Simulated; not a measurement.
Timings for C4H2ClNO2: r²SCAN, CCSD(T) and more

C4H2ClNO2 (SMILES O=Cc1cnoc1Cl) has 10 atoms, and is taken here as neutral and with spin multiplicity 1. A run at the CCSD(T)/def2-SVP level (126 basis functions) took 36 s, on 2 threads of an Arm Neoverse V2. Every run below took under a minute.

Neighbour distances include: C–Cl 1.69 Å, N–O 1.38 Å, C–O 1.21 to 1.32 Å, C–N 1.30 Å. Single points, computed with an electronic-structure code. Each run used 2 threads of an Arm Neoverse V2.

Method   Basis                       Energy (hartree)  Correlation energy (hartree)  Wall time  Notes
MP2      def2-TZVPP (287 functions)  −817.83737        −1.45932                      13 s       12 frozen orbitals
CCSD(T)  def2-SVP (126 functions)    −817.03997        −1.24286                      36 s       12 frozen orbitals

No ratio is drawn from the two times, since the runs differ in settings.

Another geometry was used too. Neighbour distances include: C–Cl 1.68 Å, N–O 1.36 Å, C–O 1.20 to 1.33 Å, C–N 1.30 Å. Single point, run with an electronic-structure code. Settings: def2-SVP (126 functions); no search from other starts. r²SCAN-D4 took 3.6 s on 2 threads of an Arm Neoverse V2. Result: energy −818.32560 hartree.

The CCSD(T)/def2-SVP run was launched with:
    dft run input.yaml --threads 2 --pin off --max-ram 4350MiB --events-out events.jsonl --progress --plain --runs-dir runs

Times are wall-clock times, each measured once on a host shared with other jobs, which makes it rough. The program was a development build of December 2026, and later builds may differ in speed. Unless noted, its times include a search for a lower state from other starts. The results hold for the settings shown, and need not be converged.
